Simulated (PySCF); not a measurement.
# The cost of calculations on C11H15N

C11H15N (SMILES c1ccc(N2CCCCC2)cc1) has 27 atoms, and is taken here as neutral and with spin multiplicity 1. An NMR calculation at the PBE0/pcSseg-1 level (279 basis functions) took 25 s in PySCF, on 2 threads of an AMD EPYC 9R45 (Zen 5). Every run below took under a minute.

Neighbour distances: C–N 1.38 to 1.45 Å, C–C 1.39 to 1.53 Å, C–H 1.09 to 1.11 Å. NMR calculations, run with PySCF 2.14.0 (with in-house routines). Settings: pcSseg-1 (279 functions); density fitting. Each one ran with 2 threads of an AMD EPYC 9R45 (Zen 5).

| Method | Mean C shielding (ppm) | Mean H shielding (ppm) | HOMO–LUMO gap (eV) | Wall time | Notes |
| --- | --- | --- | --- | --- | --- |
| PBE0 | 100.3 | 27.47 | 5.48 | 25 s | also field gradients |
| ωB97X-D | 99.7 | 27.61 | 8.91 | 32 s |  |

No ratio is drawn from the two times, since the runs differ in settings.

Times are wall-clock times, each measured once on a shared host, where other jobs can slow it. Results belong to these settings; their convergence is not shown here.
